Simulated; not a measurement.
# Si23O47F: results and run times by method

The system is a supercell of composition Si23O47F with a charge of +1 per cell. A run at the HSE06 level (71 atoms, 1×1×1 shifted k mesh) needed 85 s, on one NVIDIA H100 GPU and 2 threads of an AMD EPYC 7R13 (Zen 3). Every run below took under five minutes.

Cell: 71 atoms, edges of 9.902, 9.902 and 10.886 Å, angles of 90°, 90° and 120°, 13.02 Å³ per atom. Single point with forces, populations, fields on a grid and analysis of states, run with an electronic-structure code. Settings: plane waves to 420 eV with PAW; a 1×1×1 shifted k mesh; spin-polarised; symmetry off. HSE06 took 85 s on one NVIDIA H100 GPU and 2 threads of an AMD EPYC 7R13 (Zen 3). Result: gap 1.90 eV, largest force 1.928 eV/Å, net moment 4.00 μB.

The forces show that the atoms are well away from equilibrium.

Starting cell: 71 atoms, edges of 9.902, 9.902 and 10.886 Å, angles of 90°, 90° and 120°, 13.02 Å³ per atom. Its atoms' positions may differ from those above. Relaxation of the atoms, run with an electronic-structure code. Further output: populations. Settings: plane waves to 420 eV with PAW; a 1×1×1 shifted k mesh; no spin polarisation; symmetry off. PBEsol took 76 s on one NVIDIA GB300 GPU and 8 threads of an Arm Neoverse V2. Result: gap 3.39 eV.

The HSE06 run was launched with `dft run in.yaml --threads 2 --pin off --max-ram 30400MiB --runs-dir r --events-out ev --progress --plain --backend cuda --devices 0, --max-vram 18GiB`.

Times are wall-clock times, each measured once on a shared host, where other jobs can slow it. Other jobs may have used the GPU too. The times of the program are those of a development build of December 2026. With spin, its times can include a search for a lower state. Gaps lie between the cell's highest filled and lowest empty level on the k mesh. The 1×1×1 mesh is coarse, and a denser one would cost more. Results belong to these settings; their convergence is not shown here.
